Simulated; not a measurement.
# The cost of calculations on C2H5ClF

C2H5ClF has 9 atoms, and is taken here with a charge of −1 and with spin multiplicity 1. A run at the CCSD(T)/def2-TZVPPD level (250 basis functions) finished in 92 s, on 4 threads of a virtual AMD Turin. Every run below took under five minutes.

Neighbour distances: C–Cl 1.85 Å, C–C 1.49 Å, C–H 1.09 to 1.14 Å. No bond of normal length joins C2H5Cl and F, which come within 1.63 Å. Single points, run with an electronic-structure code. Each run used 4 threads of a virtual AMD Turin.

| Method | Basis | Energy (hartree) | Correlation energy (hartree) | HOMO–LUMO gap (eV) | Wall time | Notes |
| --- | --- | --- | --- | --- | --- | --- |
| BLYP-D4 | def2-TZVPPD (250 functions) | −639.35487 | – | – | 1.7 s |  |
| PBE-D4 | def2-TZVPPD (250 functions) | −639.00757 | – | – | 1.4 s |  |
| B97M-V | def2-TZVPPD (250 functions) | −639.23438 | – | – | 4.8 s |  |
| r²SCAN-D4 | def2-TZVPPD (250 functions) | −639.26975 | – | – | 2.3 s |  |
| HF | STO-3G (29 functions) | −630.01464 | – | – | 0.20 s |  |
| B3LYP-D4 | def2-TZVPPD (250 functions) | −639.42911 | – | – | 2.1 s |  |
| PBE0-D4 | def2-TZVPPD (250 functions) | −639.04903 | – | 4.76 | 2.3 s |  |
| ωB97M-V | def2-TZVPPD (250 functions) | −639.29296 | – | – | 5.0 s |  |
| B2PLYP | def2-TZVPPD (250 functions) | −639.13519 | – | – | 3.9 s | 8 frozen orbitals |
| MP2 | def2-QZVPPD (436 functions) | −638.59664 | −0.90658 | – | 17 s | 8 frozen orbitals |
| RPA@PBE | def2-TZVPPD (250 functions) | −638.97643 | −1.35844 | – | 6.5 s | 8 frozen orbitals |
| CCSD(T) | def2-TZVPPD (250 functions) | −638.58203 | −0.91123 | – | 92 s | 8 frozen orbitals |

At the same numerical settings on the same kind of machine, B2PLYP/def2-TZVPPD took about 2.7 times as long as PBE-D4/def2-TZVPPD, RPA@PBE/def2-TZVPPD about 4.6 times and CCSD(T)/def2-TZVPPD about 65 times. No ratio to PBE-D4/def2-TZVPPD is drawn for MP2/def2-QZVPPD, since the runs differ in settings.

The CCSD(T)/def2-TZVPPD run was launched with `dft run in.yaml --threads 4 --pin off --events-out ev --progress --plain --max-ram 9574MiB`.

Times are wall-clock times, each measured once on a host shared with other jobs, which makes it rough. The program was a development build of December 2026, and later builds may differ in speed. Unless noted, its times include a search for a lower state from other starts. Results belong to these settings; their convergence is not shown here.
